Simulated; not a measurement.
# How long does r²SCAN take for VNH4O3?

VNH4O3 has 9 atoms, and is taken here as neutral and with spin multiplicity 1. A run at the r²SCAN-D4/def2-SVP level (107 basis functions) finished in 1.5 s, on 2 threads of an Intel Xeon Platinum 8375C (Ice Lake).

Neighbour distances: V–O 1.66 to 2.20 Å, V–N 1.60 Å, O–H 0.96 to 0.97 Å. Single points, computed with an electronic-structure code. Each one ran with 2 threads of an Intel Xeon Platinum 8375C (Ice Lake).

| Method | Basis | Energy (hartree) | HOMO–LUMO gap (eV) | Wall time | Notes |
| --- | --- | --- | --- | --- | --- |
| r²SCAN-D4 | def2-SVP (107 functions) | −1226.38593 | 3.14 | 1.5 s | no search from other starts |
| HF | STO-3G (42 functions) | −1210.74214 | – | 0.62 s |  |

No ratio is drawn from the two times, since the runs differ in settings.

The r²SCAN-D4/def2-SVP run was launched with `dft run input.yaml --threads 2 --pin off --max-ram 5220MiB --events-out events.jsonl --progress --plain --runs-dir runs`.

Times are wall-clock times, each measured once on a host shared with other jobs, which makes it rough. The times of the program are those of a development build of December 2026. Unless noted, its times include a search for a lower state from other starts. The results hold for the settings shown, and need not be converged.
